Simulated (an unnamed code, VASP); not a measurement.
Timings for PbTeF6: PBEsol and r²SCAN

The system is a periodic cell of composition PbTeF6. A relaxation of cell and atoms at the r²SCAN+rVV10 level (8 atoms, 4×6×4 k mesh) needed 60 s in the unnamed code, on 4 threads of an Arm Neoverse V1.

Starting cell: 8 atoms, edges of 6.373, 6.369 and 6.400 Å, angles of 60.1°, 90° and 60.1°, 23.03 Å³ per atom. Relaxation of cell and atoms, computed with the unnamed code. Settings: plane waves to 500 eV with PAW; a 4×6×4 k mesh; no spin polarisation. r²SCAN+rVV10 took 60 s on 4 threads of an Arm Neoverse V1. Result: relaxed volume 22.98 Å³/atom, gap 2.80 eV.

The cell is the same as at the start above. Single point with forces and stress, run with VASP 6.6.1. Settings: plane waves to 600 eV with PAW (F, Pb_d, Te); a 4×6×4 k mesh; no spin polarisation; PBEsol. Result: gap 2.40 eV, pressure −0.4 GPa, largest force 0.028 eV/Å.

The r²SCAN+rVV10 run was launched with:
    dft run input.yaml --threads 4 --pin off --max-ram 4608MiB --backend cpu --events-out ev --progress --plain --runs-dir out

Times are wall-clock times, each measured once on a shared host, where other jobs can slow it. The unnamed code was a development build of December 2026, and later builds may differ in speed. Gaps are read on the k mesh, which can miss the band edges. The results hold for the settings shown, and need not be converged.
